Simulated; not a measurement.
# How long does B2GP-PLYP take for C4H6Cd?

C4H6Cd has 11 atoms, and is taken here as neutral and with spin multiplicity 3, which need not be its ground state. A run at the B2GP-PLYP/def2-SVP level (117 basis functions) needed 15 s, on 4 threads of an Arm Neoverse V1.

Neighbour distances: Cd–C 2.10 Å, C–C 1.34 Å, C–H 1.10 Å. Single points, computed with an electronic-structure code. Settings: unrestricted; core potential. Hardware for each run: 4 threads of an Arm Neoverse V1.
- PBE-D4 (def2-TZVP, 200 functions; no search from other starts; started from an earlier run): 7.5 s; energy −323.41510 hartree
- r²SCAN-D4 (def2-TZVP, 200 functions; no search from other starts; started from an earlier run): 8.0 s; energy −323.58892 hartree
- PBE0-D4 (def2-TZVP, 200 functions; no search from other starts): 8.0 s; energy −323.42561 hartree
- B2GP-PLYP (def2-SVP, 117 functions; 4 frozen orbitals; scalar-relativistic): 15 s; energy −323.00122 hartree

No ratio to PBE-D4/def2-TZVP is drawn for r²SCAN-D4/def2-TZVP, PBE0-D4/def2-TZVP or B2GP-PLYP/def2-SVP, because of different settings or a start from an earlier run.

The B2GP-PLYP/def2-SVP run was launched with `dft run in.yaml --threads 4 --pin off --events-out ev --progress --plain --max-ram 3916MiB`.

Each time is the wall time of a single run on a host shared with other jobs, which makes it rough. The program was a development build of December 2026, and later builds may differ in speed. Unless noted, its times include a search for a lower state from other starts. The results hold for the settings shown, and need not be converged.
